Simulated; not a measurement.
How long does B3LYP take for CH5AlN?

CH5AlN has 8 atoms, and is taken here as neutral and with spin multiplicity 2. A run at the B3LYP-D4/def2-TZVPP level (174 basis functions) needed 26 s, on 2 threads of an AMD EPYC 7571. Every run below took under five minutes.

Neighbour distances: Al–N 1.74 Å, N–H 1.02 Å, C–H 1.09 Å. No bond of normal length joins CH4 and AlNH, which come within 2.56 Å. Single points, run with an electronic-structure code. Settings: def2-TZVPP (174 functions); unrestricted. Hardware for each run: 2 threads of an AMD EPYC 7571.

Method     Energy (hartree)  Wall time
PBE-D4     −338.01773        13 s
r²SCAN-D4  −338.18966        28 s
B3LYP-D4   −338.31494        26 s
PBE0-D4    −338.04298        30 s
ωB97M-V    −338.20212        88 s

No ratio to PBE-D4 is drawn for the higher levels, because of searches for a lower state.

The B3LYP-D4 run was launched with:
    dft run in.yaml --threads 2 --pin off --events-out ev --progress --plain --max-ram 4352MiB

Each time is the wall time of a single run on a shared host, where other jobs can slow it. The program was a development build of December 2026, and later builds may differ in speed. Unless noted, its times include a search for a lower state from other starts. Results belong to these settings; their convergence is not shown here.
